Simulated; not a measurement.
# AgBr at 2 levels of theory: results, times and hardware

The system is a crystal of composition AgBr. A run at the r²SCAN level (8 atoms, 6×6×6 k mesh) needed 2.7 min, on 4 threads of an Arm Neoverse V1, building on an earlier run. Every run below took under five minutes.

Cell: 8 atoms, space group Cc, edges of 6.783, 6.783 and 7.003 Å, angles of 117.4°, 117.4° and 88.1°, 30.92 Å³ per atom. Single points, run with an electronic-structure code. Settings: no spin polarisation. Each one ran with 4 threads of an Arm Neoverse V1.
- PBE (plane waves to 420 eV with PAW; 4×4×4 mesh; also forces and stress): 6.7 s; gap 1.43 eV, pressure 0.0 GPa
- r²SCAN (plane waves to 500 eV with PAW; 6×6×6 mesh; started from an earlier run; also bands on a path): 2.7 min; gap 1.85 eV

No cost ratio is given, since the runs differ in settings.

The r²SCAN run was launched with `dft run input.yaml --threads 4 --pin off --max-ram 8192MiB --backend cpu --events-out ev --progress --plain --runs-dir out`.

Times are wall-clock times, each measured once on a shared host, where other jobs can slow it. The program was a development build of December 2026, and later builds may differ in speed. Gaps are read on the k mesh, which can miss the band edges. The results hold for the settings shown, and need not be converged.
